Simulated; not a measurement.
# Timings for C2H6GeSSi: r²SCAN, CCSD(T) and more

C2H6GeSSi (SMILES C#C[SiH](S)[GeH3]) has 11 atoms, and is taken here as neutral and with spin multiplicity 1. A run at the CCSD(T)/def2-SVP level (126 basis functions) needed 22 s, on 2 threads of an Intel Xeon Platinum 8259CL (Cascade Lake).

Neighbour distances include: Ge–Si 2.38 Å, Si–S 2.15 Å, Si–C 1.83 Å, C–C 1.22 Å. Single points, computed with an electronic-structure code. Each one ran with 2 threads of an Intel Xeon Platinum 8259CL (Cascade Lake).

| Method | Basis | Energy (hartree) | Correlation energy (hartree) | Wall time | Notes |
| --- | --- | --- | --- | --- | --- |
| MP2 | def2-TZVPP (278 functions) | −2841.95012 | −0.86160 | 13 s | 21 frozen orbitals |
| CCSD(T) | def2-SVP (126 functions) | −2841.28164 | −0.78838 | 22 s | 21 frozen orbitals |

No ratio is drawn from the two times, since the runs differ in settings.

Another geometry was used too. Neighbour distances include: Ge–Si 2.34 Å, Si–S 2.16 Å, Si–C 1.85 Å, C–C 1.20 Å. Single point, run with an electronic-structure code. Settings: def2-SVP (126 functions); no search from other starts. r²SCAN-D4 took 2.7 s on 2 threads of an Intel Xeon Platinum 8259CL (Cascade Lake). Result: energy −2843.82752 hartree, HOMO–LUMO gap 5.09 eV.

The CCSD(T)/def2-SVP run was launched with `dft run input.yaml --threads 2 --pin off --max-ram 5220MiB --events-out events.jsonl --progress --plain --runs-dir runs`.

Each time is the wall time of a single run on a shared host, where other jobs can slow it. The times of the program are those of a development build of December 2026. Unless noted, its times include a search for a lower state from other starts. Results belong to these settings; their convergence is not shown here.
